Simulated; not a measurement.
# Timings for Sn4: PBE, PBE0 and more

Sn4 has 4 atoms, and is taken here with a charge of −4 and with spin multiplicity 3, which need not be its ground state. A run at the PBE0-D4/def2-TZVPD level (224 basis functions) needed 3.1 min, on 4 threads of an Intel Xeon at 2.5 GHz.

Neighbour distances: Sn–Sn 3.04 Å. Single points, computed with an electronic-structure code. Settings: def2-TZVPD (224 functions); unrestricted; no search from other starts; core potential. Each one ran with 4 threads of an Intel Xeon at 2.5 GHz.
- PBE-D4 (started from an earlier run): 25 s; energy −856.83538 hartree
- r²SCAN-D4 (started from an earlier run): 77 s; energy −857.13936 hartree
- PBE0-D4: 3.1 min; energy −856.84456 hartree

No ratio to PBE-D4 is drawn for r²SCAN-D4 or PBE0-D4, because of different settings or a start from an earlier run. The highest filled level lies above zero in at least one run, where the extra charge is then held only by the finite basis. ⟨S²⟩ of the unrestricted determinant reaches 3.03, against 2.00 for a pure spin state.

The PBE0-D4 run was launched with `dft run in.yaml --threads 4 --pin off --events-out ev --progress --plain --max-ram 3916MiB`.

Each time is the wall time of a single run on a host shared with other jobs, which makes it rough. The program was a development build of December 2026, and later builds may differ in speed. The results hold for the settings shown, and need not be converged.
